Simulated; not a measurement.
BNHOClF at 2 levels of theory: results, times and hardware

BNHOClF (SMILES ON=[B-](F)Cl) has 6 atoms, and is taken here with a charge of −1 and with spin multiplicity 1. A run at the r²SCAN-D4/def2-SVPD level (121 basis functions) finished in 1.9 s, on 2 threads of an Arm Neoverse V1.

Neighbour distances include: B–Cl 1.79 Å, N–O 1.44 Å, B–F 1.40 Å, B–N 1.33 Å. Single points, run with an electronic-structure code. Each run used 2 threads of an Arm Neoverse V1.

Method     Basis                      Energy (hartree)  Wall time  Notes
r²SCAN-D4  def2-SVPD (121 functions)  −715.10994        1.9 s      no search from other starts
HF         STO-3G (30 functions)      −705.12010        0.10 s

No ratio is drawn from the two times, since the runs differ in settings.

The r²SCAN-D4/def2-SVPD run was launched with:
    dft run input.yaml --threads 2 --pin off --max-ram 4350MiB --events-out events.jsonl --progress --plain --runs-dir runs

Each time is the wall time of a single run on a shared host, where other jobs can slow it. The times of the program are those of a development build of December 2026. Unless noted, its times include a search for a lower state from other starts. The results hold for the settings shown, and need not be converged.
